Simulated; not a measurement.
# Pd3Cd: results and run times by method

The system is a crystal of composition Pd3Cd. A run at the r²SCAN level (4 atoms, 12×12×12 k mesh) needed 48 s, on 1 thread of an Intel Xeon Platinum 8375C (Ice Lake).

Cell: 4 atoms, space group I4/mmm, edges of 4.885 Å, angles of 131.6°, 131.6° and 70.9°, 15.98 Å³ per atom. Single points with forces and stress, run with an electronic-structure code. Settings: no spin polarisation.

| Method | Basis | k mesh | Gap (eV) | Pressure (GPa) | Wall time | Hardware | Notes |
| --- | --- | --- | --- | --- | --- | --- | --- |
| PBE | PAW, 420 eV | 14×14×14 | none | 3.2 | 2.3 min | 1 thread, Intel Xeon Platinum 8488C (Sapphire Rapids) | also analysis of states |
| r²SCAN | PAW, 500 eV | 12×12×12 | none | −1.1 | 48 s | 1 thread, Intel Xeon Platinum 8375C (Ice Lake) | also Bader charges and fields on a grid |

No cost ratio is given, since the runs differ in hardware and settings.

The r²SCAN run was launched with `dft run input.yaml --threads 1 --pin off --max-ram 2560MiB --backend cpu --events-out ev --progress --plain --runs-dir out`.

Times are wall-clock times, each measured once on a host shared with other jobs, which makes it rough. The times of the program are those of a development build of December 2026. Results belong to these settings; their convergence is not shown here.
